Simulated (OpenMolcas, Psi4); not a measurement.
# The cost of calculations on C2HFN

C2HFN (SMILES N#C[CH-]F) has 5 atoms, and is taken here with a charge of −1 and with spin multiplicity 1. A run at the CCSD(T)/6-31+G* level (74 basis functions) needed 37 s in OpenMolcas, on 1 thread of an Arm Neoverse V1.

Neighbour distances: C–F 1.45 Å, C–N 1.17 Å, C–C 1.36 Å, C–H 1.10 Å. Single points, run with OpenMolcas 26.06. Hardware for each run: 1 thread of an Arm Neoverse V1.

| Method | Basis | Energy (hartree) | Correlation energy (hartree) | HOMO–LUMO gap (eV) | Wall time | Notes |
| --- | --- | --- | --- | --- | --- | --- |
| PBE | cc-pVTZ (134 functions) | −231.19919 | – | 2.89 | 75 s | also forces |
| HF | def2-SVP (61 functions) | −229.94967 | – | 12.45 | 3.9 s | also forces |
| B3LYP | 6-31G** (61 functions) | −231.33963 | – | 4.90 | 19 s | also forces |
| PBE0 | def2-SVP (61 functions) | −230.92530 | – | 5.33 | 17 s | also forces |
| MP2 | 6-311G** (78 functions) | −230.83508 | −0.64179 | – | 5.7 s | 4 frozen orbitals |
| CCSD(T) | 6-31+G* (74 functions) | −230.77917 | −0.62688 | – | 37 s | 4 frozen orbitals |

With matching settings and hardware, PBE0/def2-SVP took about 4.2 times as long as HF/def2-SVP. No ratio to HF/def2-SVP is drawn for B3LYP/6-31G**, MP2/6-311G** or CCSD(T)/6-31+G*, since the runs differ in settings. The highest filled level lies above zero in at least one run, where the extra charge is then held only by the finite basis.

The geometry is the same as above. Single points, run with Psi4 1.11.

| Method | Basis | Energy (hartree) | Correlation energy (hartree) | HOMO–LUMO gap (eV) | Hardware | Notes |
| --- | --- | --- | --- | --- | --- | --- |
| B3LYP | 6-31G* (62 functions) | −231.34286 | – | 4.90 | 1 thread, Intel Xeon Platinum 8488C (Sapphire Rapids) | Cartesian functions |
| MP2 | pcseg-2 (134 functions) | −230.97311 | −0.74817 | – | 1 thread, Intel Xeon Platinum 8488C (Sapphire Rapids) | 4 frozen orbitals |
| MP3 | 6-311++G** (95 functions) | −231.07554 | −0.72744 | – | 1 thread, AMD EPYC 7B13 (Zen 3) | no frozen orbitals; unrestricted; sfX2C; fitted SCF |
| CCSD(T) | 6-31+G* (74 functions) | −230.77917 | −0.62688 | – | 1 thread, Intel Xeon Platinum 8375C (Ice Lake) | 4 frozen orbitals |

No ratio to B3LYP/6-31G* is drawn for MP2/pcseg-2, MP3/6-311++G** or CCSD(T)/6-31+G*, since the runs differ in hardware or settings. The highest filled level lies above zero in at least one run, where the extra charge is then held only by the finite basis.

The CCSD(T)/6-31+G* (OpenMolcas) run was launched with `pymolcas calc.inp > calc.log`.

Times are wall-clock times, each measured once on a shared host, where other jobs can slow it. The results hold for the settings shown, and need not be converged.
